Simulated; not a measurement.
# Timings for CHCaClMg: PBE0 and CCSD(T)

CHCaClMg has 5 atoms, and is taken here as neutral and with spin multiplicity 3, which need not be its ground state. A run at the CCSD(T)/def2-TZVPP level (155 basis functions) needed 4.6 min, on 2 threads of an Intel Xeon at 2.5 GHz (Skylake/Cascade Lake). Every run below took under five minutes.

Neighbour distances include: Ca–Mg 3.94 Å, Mg–Cl 2.23 Å, Ca–C 2.29 Å, Mg–C 2.07 Å. Single points, computed with an electronic-structure code. Settings: unrestricted. Each run used 2 threads of an Intel Xeon at 2.5 GHz (Skylake/Cascade Lake).
- PBE0 (def2-TZVPD, 163 functions; also forces): 18 s; energy −1376.09508 hartree, dipole 4.93 D
- CCSD(T) (def2-TZVPP, 155 functions; 12 frozen orbitals): 4.6 min; energy −1375.14752 hartree, correlation energy −0.79358 hartree

No cost ratio is given, since the runs differ in settings.

The CCSD(T)/def2-TZVPP run was launched with `dft run input.yaml --threads 2 --pin off --max-ram 4350MiB --events-out events.jsonl --progress --plain --runs-dir runs`.

Times are wall-clock times, each measured once on a shared host, where other jobs can slow it. The program was a development build of December 2026, and later builds may differ in speed. Unless noted, its times include a search for a lower state from other starts. The results hold for the settings shown, and need not be converged.
